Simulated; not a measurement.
# How long does CCSD(T) take for BSiH3O4F2?

BSiH3O4F2 (SMILES OB(F)O[Si](O)(O)F) has 11 atoms, and is taken here as neutral and with spin multiplicity 1. A run at the CCSD(T)/def2-SVP level (131 basis functions) finished in 29 s, on 2 threads of a virtual AMD Turin (Zen 5).

Neighbour distances include: Si–F 1.61 Å, Si–O 1.63 to 1.64 Å, B–F 1.33 Å, B–O 1.35 Å. Single points, computed with an electronic-structure code. Hardware for each run: 2 threads of a virtual AMD Turin (Zen 5).
- MP2 (def2-TZVPP, 301 functions; 12 frozen orbitals): 9.0 s; energy −816.02604 hartree, correlation energy −1.64146 hartree
- CCSD(T) (def2-SVP, 131 functions; 12 frozen orbitals): 29 s; energy −814.91111 hartree, correlation energy −1.31414 hartree

No cost ratio is given, since the runs differ in settings.

Another geometry was used too. Neighbour distances include: Si–F 1.61 Å, Si–O 1.60 to 1.61 Å, B–F 1.33 Å, B–O 1.33 to 1.34 Å. Single point, run with an electronic-structure code. Settings: def2-SVP (131 functions); no search from other starts. r²SCAN-D4 took 2.0 s on 2 threads of a virtual AMD Turin (Zen 5). Result: energy −816.35253 hartree, HOMO–LUMO gap 8.76 eV.

The CCSD(T)/def2-SVP run was launched with `dft run input.yaml --threads 2 --pin off --max-ram 6090MiB --events-out events.jsonl --progress --plain --runs-dir runs`.

Each time is the wall time of a single run on a host shared with other jobs, which makes it rough. The times of the program are those of a development build of December 2026. Unless noted, its times include a search for a lower state from other starts. The results hold for the settings shown, and need not be converged.
